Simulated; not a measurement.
# What PBE and CCSD(T) cost for AlBSiH5

AlBSiH5 has 8 atoms, and is taken here as neutral and with spin multiplicity 2. A run at the CCSD(T)/def2-TZVPP level (185 basis functions) took 4.9 min, on 2 threads of an Intel Xeon Platinum 8259CL (Cascade Lake). Every run below took under ten minutes.

Neighbour distances include: Al–Si 2.45 Å, B–Si 1.91 Å, Si–H 1.50 to 1.68 Å, Al–H 1.60 Å. Single points, computed with an electronic-structure code. Settings: def2-TZVPP (185 functions); unrestricted. Each run used 2 threads of an Intel Xeon Platinum 8259CL (Cascade Lake).

| Method | Energy (hartree) | Correlation energy (hartree) | Wall time | Notes |
| --- | --- | --- | --- | --- |
| PBE-D4 | −559.37303 | – | 3.6 s |  |
| r²SCAN-D4 | −559.63017 | – | 7.0 s |  |
| B3LYP-D4 | −559.76551 | – | 5.5 s |  |
| PBE0-D4 | −559.43137 | – | 6.0 s |  |
| ωB97M-V | −559.62705 | – | 16 s |  |
| CCSD(T) | −558.73660 | −0.36503 | 4.9 min | 11 frozen orbitals |

No ratio to PBE-D4 is drawn for the higher levels, because of different settings or searches for a lower state.

The CCSD(T) run was launched with `dft run in.yaml --threads 2 --pin off --events-out ev --progress --plain --max-ram 4352MiB`.

Times are wall-clock times, each measured once on a host shared with other jobs, which makes it rough. The program was a development build of December 2026, and later builds may differ in speed. Unless noted, its times include a search for a lower state from other starts. The results hold for the settings shown, and need not be converged.
